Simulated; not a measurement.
# How long does CCSD(T) take for PNS?

PNS (SMILES P#[N+][S-]) has 3 atoms, and is taken here as neutral and with spin multiplicity 1. A run at the CCSD(T)/def2-TZVPP level (115 basis functions) took 6.3 s, on 1 thread of an Arm Neoverse V1. Every run below took under ten seconds.

Neighbour distances: N–S 1.57 Å, P–N 1.52 Å. Single points, run with an electronic-structure code. Each run used 1 thread of an Arm Neoverse V1.
- PBE0 (def2-TZVPD, 126 functions; also forces): 3.3 s; energy −793.98123 hartree, HOMO–LUMO gap 4.17 eV, dipole 1.77 D
- CCSD(T) (def2-TZVPP, 115 functions; 11 frozen orbitals): 6.3 s; energy −793.28040 hartree, correlation energy −0.58253 hartree

No cost ratio is given, since the runs differ in settings.

Another geometry was used too. Neighbour distances: N–S 1.54 Å, P–N 1.50 Å. Single point, computed with an electronic-structure code. Settings: def2-SVP (50 functions); no search from other starts. r²SCAN-D4 took 1.2 s on 1 thread of an Arm Neoverse V1. Result: energy −793.91688 hartree.

The CCSD(T)/def2-TZVPP run was launched with `dft run input.yaml --threads 1 --pin off --max-ram 2610MiB --events-out events.jsonl --progress --plain --runs-dir runs`.

Each time is the wall time of a single run on a shared host, where other jobs can slow it. The times of the program are those of a development build of December 2026. Unless noted, its times include a search for a lower state from other starts. The results hold for the settings shown, and need not be converged.
